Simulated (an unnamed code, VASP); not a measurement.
# Be36PO35 at 2 levels of theory: results, times and hardware

The system is a slab of composition Be36PO35. A run at the HSE06 level (72 atoms, 1×1×1 k mesh) took 61 s in the unnamed code, on one NVIDIA GB300 GPU and 8 threads of an Arm Neoverse V2.

Cell: 72 atoms, edges of 16.001, 16.001 and 15.000 Å, angles of 90°, 90° and 120°. Single point with forces, populations and analysis of states, computed with the unnamed code. Settings: plane waves to 420 eV with PAW; a 1×1×1 k mesh; spin-polarised. HSE06 took 61 s on one NVIDIA GB300 GPU and 8 threads of an Arm Neoverse V2. Result: gap 2.19 eV, largest force 0.145 eV/Å, net moment 1.00 μB.

The cell is the same as above. Single point with forces, stress, populations and fields on a grid, computed with VASP 6.6.1. Settings: plane waves to 520 eV with PAW (Be, O, P); a 1×1×1 k mesh; spin-polarised; PBEsol. Result: gap 0.76 eV, largest force 0.041 eV/Å, net moment 1.00 μB.

A busy host probably lengthened the run of PBEsol.

The HSE06 run was launched with `dft run in.yaml --threads 8 --pin off --max-ram 118750MiB --runs-dir r --events-out ev --progress --plain --backend cuda --devices 0,`.

Times are wall-clock times, each measured once on a host shared with other jobs, which makes it rough. Other jobs may have used the GPU too. The times of the unnamed code are those of a development build of December 2026. With spin, its times can include a search for a lower state. Gaps lie between the cell's highest filled and lowest empty level on the k mesh. Results belong to these settings; their convergence is not shown here.
